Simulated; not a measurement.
# How long does B3LYP take for MoAs?

The system is a crystal of composition MoAs. A run at the B3LYP level (2 atoms, 4×4×5 k mesh) took 17 s, on 2 threads of an Intel Xeon Platinum 8223CL (Skylake/Cascade Lake).

Cell: 2 atoms, space group P4/mmm, edges of 3.673, 3.673 and 2.619 Å, angles of 90°, 17.67 Å³ per atom. Single points with forces and stress, run with an electronic-structure code. Settings: plane waves to 420 eV with PAW; no spin polarisation.
- PBE (7×7×10 mesh; also fields on a grid): 2.1 s on 1 thread of an Intel Xeon at 2.3 GHz; no gap, pressure −0.1 GPa
- HF (4×4×5 mesh): 30 s on one NVIDIA H100 GPU and 2 threads of an AMD EPYC 7R13 (Zen 3); no gap, pressure −2.2 GPa
- B3LYP (4×4×5 mesh): 17 s on 2 threads of an Intel Xeon Platinum 8223CL (Skylake/Cascade Lake); no gap, pressure 2.5 GPa
- PBE0 (4×4×5 mesh): 58 s on one NVIDIA H100 GPU and 2 threads of an AMD EPYC 7R13 (Zen 3); no gap, pressure −5.7 GPa
- PBEsol0 (4×4×5 mesh): 64 s on one NVIDIA H100 GPU and 2 threads of an AMD EPYC 7R13 (Zen 3); no gap, pressure −9.4 GPa

No ratio to PBE is drawn for B3LYP, PBE0 or PBEsol0, since the runs differ in hardware and settings.

The starting cell is the same as above. Relaxation of cell and atoms, computed with an electronic-structure code. Settings: plane waves to 420 eV with PAW; a 4×4×5 k mesh; no spin polarisation. HSE06 took 95 s on one NVIDIA H100 GPU and 2 threads of an AMD EPYC 7R13 (Zen 3). Result: relaxed volume 17.08 Å³/atom, no gap.

The B3LYP run was launched with `dft run input.yaml --threads 2 --pin off --max-ram 5632MiB --backend cpu --events-out ev --progress --plain --runs-dir out`.

Each time is the wall time of a single run on a host shared with other jobs, which makes it rough. Other jobs may have used the GPU too. The times of the program are those of a development build of December 2026. The 4×4×5 mesh is coarse, and a denser one would cost more. The results hold for the settings shown, and need not be converged.
